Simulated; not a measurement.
# What PBE and CCSD(T) cost for Si2H8

Si2H8 has 10 atoms, and is taken here as neutral and with spin multiplicity 1. A run at the CCSD(T)/def2-TZVPP level (196 basis functions) took 28 s, on 2 threads of an Arm Neoverse V2.

Neighbour distances: Si–Si 2.34 Å, Si–H 1.49 Å, H–H 0.75 Å. No bond of normal length joins Si2H6 and H2, which come within 2.83 Å. The geometry need not be a minimum. Single points, run with an electronic-structure code. Each run used 2 threads of an Arm Neoverse V2.

| Method | Basis | Energy (hartree) | Correlation energy (hartree) | HOMO–LUMO gap (eV) | Wall time | Notes |
| --- | --- | --- | --- | --- | --- | --- |
| BLYP-D4 | def2-TZVPP (196 functions) | −583.75162 | – | – | 1.9 s |  |
| PBE-D4 | def2-TZVPP (196 functions) | −583.44596 | – | – | 1.6 s |  |
| B97M-V | def2-TZVPP (196 functions) | −583.61678 | – | – | 9.0 s |  |
| r²SCAN-D4 | def2-TZVPP (196 functions) | −583.70484 | – | – | 3.1 s |  |
| HF | STO-3G (26 functions) | −575.80915 | – | – | 0.10 s |  |
| B3LYP-D4 | def2-TZVPP (196 functions) | −583.83234 | – | – | 2.2 s |  |
| PBE0-D4 | def2-TZVPP (196 functions) | −583.51284 | – | 8.68 | 2.3 s |  |
| ωB97M-V | def2-TZVPP (196 functions) | −583.68436 | – | – | 7.0 s |  |
| B2PLYP | def2-TZVPP (196 functions) | −583.50942 | – | – | 3.8 s | 10 frozen orbitals |
| MP2 | def2-QZVPP (380 functions) | −582.83471 | −0.31814 | – | 14 s | 10 frozen orbitals |
| RPA@PBE | def2-TZVPP (196 functions) | −583.09740 | −0.63599 | – | 3.6 s | 10 frozen orbitals |
| CCSD(T) | def2-TZVPP (196 functions) | −582.86320 | −0.36541 | – | 28 s | 10 frozen orbitals |

On like hardware and at like settings, B2PLYP/def2-TZVPP took about 2.4 times as long as PBE-D4/def2-TZVPP, RPA@PBE/def2-TZVPP about 2.2 times and CCSD(T)/def2-TZVPP about 17 times. No ratio to PBE-D4/def2-TZVPP is drawn for MP2/def2-QZVPP, since the runs differ in settings.

The CCSD(T)/def2-TZVPP run was launched with `dft run in.yaml --threads 2 --pin off --events-out ev --progress --plain --max-ram 4352MiB`.

Each time is the wall time of a single run on a shared host, where other jobs can slow it. The times of the program are those of a development build of December 2026. Unless noted, its times include a search for a lower state from other starts. Results belong to these settings; their convergence is not shown here.
